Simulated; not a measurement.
# Timings for LiMoP2O7: PBE and r²SCAN

The system is a periodic cell of composition LiMoP2O7. A relaxation of cell and atoms at the r²SCAN level (22 atoms, 4×3×3 k mesh) needed 2.6 min, on 6 threads of an Intel Xeon Platinum 8488C (Sapphire Rapids). Every run below took under ten minutes.

Starting cell: 22 atoms, space group P2_1, edges of 4.898, 8.392 and 7.034 Å, angles of 90°, 109.3° and 90°, 12.40 Å³ per atom. Relaxations of cell and atoms, run with an electronic-structure code.

| Method | Basis | k mesh | Relaxed volume (Å³/atom) | Gap (eV) | Net moment (μB) | Wall time | Hardware | Notes |
| --- | --- | --- | --- | --- | --- | --- | --- | --- |
| PBE-D3(BJ) | PAW, 420 eV | 4×4×4 | 12.49 | 1.55 | 6.00 | 8.1 min | 4 threads, Intel Xeon at 2.5 GHz (Skylake/Cascade Lake) | spin-polarised; also populations |
| r²SCAN | PAW (an earlier set), 500 eV | 4×3×3 | 12.62 | none | – | 2.6 min | 6 threads, Intel Xeon Platinum 8488C (Sapphire Rapids) | no spin polarisation |

No cost ratio is given, since the runs differ in hardware and settings.

The r²SCAN run was launched with `dft run input.yaml --threads 6 --pin off --max-ram 14336MiB --backend cpu --events-out ev --progress --plain --runs-dir out`.

Times are wall-clock times, each measured once on a shared host, where other jobs can slow it. The times of the program are those of a development build of December 2026. With spin, its times can include a search for a lower state. Gaps are read on the k mesh, which can miss the band edges. Results belong to these settings; their convergence is not shown here.
